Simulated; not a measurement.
# How long does CCSD(T) take for CH4OSi2?

CH4OSi2 has 8 atoms, and is taken here as neutral and with spin multiplicity 1. A run at the CCSD(T)/def2-TZVPP level (202 basis functions) finished in 59 s, on 2 threads of an Arm Neoverse V2. Every run below took under five minutes.

Neighbour distances include: Si–O 1.66 Å, Si–C 1.71 to 1.86 Å, Si–H 1.48 Å, O–H 0.96 Å. Single points, run with an electronic-structure code. Settings: def2-TZVPP (202 functions). Hardware for each run: 2 threads of an Arm Neoverse V2.

| Method | Energy (hartree) | Correlation energy (hartree) | HOMO–LUMO gap (eV) | Wall time | Notes |
| --- | --- | --- | --- | --- | --- |
| PBE-D4 | −694.32672 | – | – | 2.2 s |  |
| r²SCAN-D4 | −694.63479 | – | – | 4.6 s |  |
| B3LYP-D4 | −694.80797 | – | – | 2.6 s |  |
| PBE0-D4 | −694.37981 | – | 4.01 | 2.9 s |  |
| ωB97M-V | −694.67160 | – | – | 9.5 s |  |
| CCSD(T) | −693.64248 | −0.68846 | – | 59 s | 12 frozen orbitals |

On like hardware and at like settings, r²SCAN-D4 took about 2.1 times as long as PBE-D4, ωB97M-V about 4.3 times and CCSD(T) about 27 times.

The CCSD(T) run was launched with `dft run in.yaml --threads 2 --pin off --events-out ev --progress --plain --max-ram 4352MiB`.

Each time is the wall time of a single run on a host shared with other jobs, which makes it rough. The times of the program are those of a development build of December 2026. Unless noted, its times include a search for a lower state from other starts. The results hold for the settings shown, and need not be converged.
